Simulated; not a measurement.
# TaOs2Zn at 2 levels of theory: results, times and hardware

The system is a crystal of composition TaOs2Zn. A relaxation of cell and atoms at the r²SCAN level (4 atoms, 14×14×14 k mesh) needed 2.7 min, on 1 thread of an Arm Neoverse V1. Every run below took under five minutes.

Starting cell: 4 atoms, space group Fm-3m, edges of 4.406 Å, angles of 60°, 15.13 Å³ per atom. Relaxations of cell and atoms, computed with an electronic-structure code. Settings: a 14×14×14 k mesh; no spin polarisation.

| Method | Basis | Relaxed volume (Å³/atom) | Gap (eV) | Wall time | Hardware |
| --- | --- | --- | --- | --- | --- |
| PBE | PAW, 420 eV | 15.13 | none | 38 s | 1 thread, Intel Xeon Platinum 8488C (Sapphire Rapids) |
| r²SCAN | PAW, 500 eV | 14.82 | none | 2.7 min | 1 thread, Arm Neoverse V1 |

No ratio is drawn from the two times, since the runs differ in hardware and settings.

The r²SCAN run was launched with `dft run input.yaml --threads 1 --pin off --max-ram 2560MiB --backend cpu --events-out ev --progress --plain --runs-dir out`.

Times are wall-clock times, each measured once on a shared host, where other jobs can slow it. The program was a development build of December 2026, and later builds may differ in speed. Results belong to these settings; their convergence is not shown here.
